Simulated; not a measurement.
CHOSe at 6 levels of theory: results, times and hardware

CHOSe (SMILES O=[C][SeH]) has 4 atoms, and is taken here as neutral and with spin multiplicity 2. A run at the CCSD(T)/def2-TZVPP level (124 basis functions) needed 70 s, on 2 threads of an Arm Neoverse V1. Every run below took under five minutes.

Neighbour distances: C–Se 1.99 Å, C–O 1.16 Å, Se–H 1.47 Å. Single points, computed with an electronic-structure code. Settings: def2-TZVPP (124 functions); unrestricted. Each run used 2 threads of an Arm Neoverse V1.

Method     Energy (hartree)  Correlation energy (hartree)  Wall time  Notes
PBE-D4     −2515.00417       –                             2.1 s
r²SCAN-D4  −2515.41450       –                             5.0 s
B3LYP-D4   −2515.52258       –                             2.8 s
PBE0-D4    −2515.07168       –                             2.7 s
ωB97M-V    −2515.31066       –                             12 s
CCSD(T)    −2513.83289       −0.67071                      70 s       11 frozen orbitals

No ratio to PBE-D4 is drawn for the higher levels, because of different settings or searches for a lower state.

The CCSD(T) run was launched with:
    dft run in.yaml --threads 2 --pin off --events-out ev --progress --plain --max-ram 4352MiB

Times are wall-clock times, each measured once on a shared host, where other jobs can slow it. The program was a development build of December 2026, and later builds may differ in speed. Unless noted, its times include a search for a lower state from other starts. Results belong to these settings; their convergence is not shown here.
